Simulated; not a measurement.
# How long does r²SCAN take for Sn2H3Cl2F?

Sn2H3Cl2F has 8 atoms, and is taken here as neutral and with spin multiplicity 1. A run at the r²SCAN-D4/def2-SVP level (117 basis functions) needed 2.9 s, on 2 threads of an Arm Neoverse V2. Every run below took under ten seconds.

Neighbour distances: Sn–Cl 2.54 to 2.58 Å, Sn–F 2.08 Å, Sn–H 1.89 Å, Cl–H 1.28 Å. No bond of normal length joins Sn2HClF, HCl and H, which come within 2.27 Å. Single points, computed with an electronic-structure code. Each run used 2 threads of an Arm Neoverse V2.
- r²SCAN-D4 (def2-SVP, 117 functions; no search from other starts; core potential): 2.9 s; energy −1450.39271 hartree, HOMO–LUMO gap 2.80 eV
- HF (STO-3G, 80 functions): 1.6 s; energy −12935.44198 hartree

No ratio is drawn from the two times, since the runs differ in settings.

The r²SCAN-D4/def2-SVP run was launched with `dft run input.yaml --threads 2 --pin off --max-ram 4350MiB --events-out events.jsonl --progress --plain --runs-dir runs`.

Each time is the wall time of a single run on a host shared with other jobs, which makes it rough. The times of the program are those of a development build of December 2026. Unless noted, its times include a search for a lower state from other starts. Results belong to these settings; their convergence is not shown here.
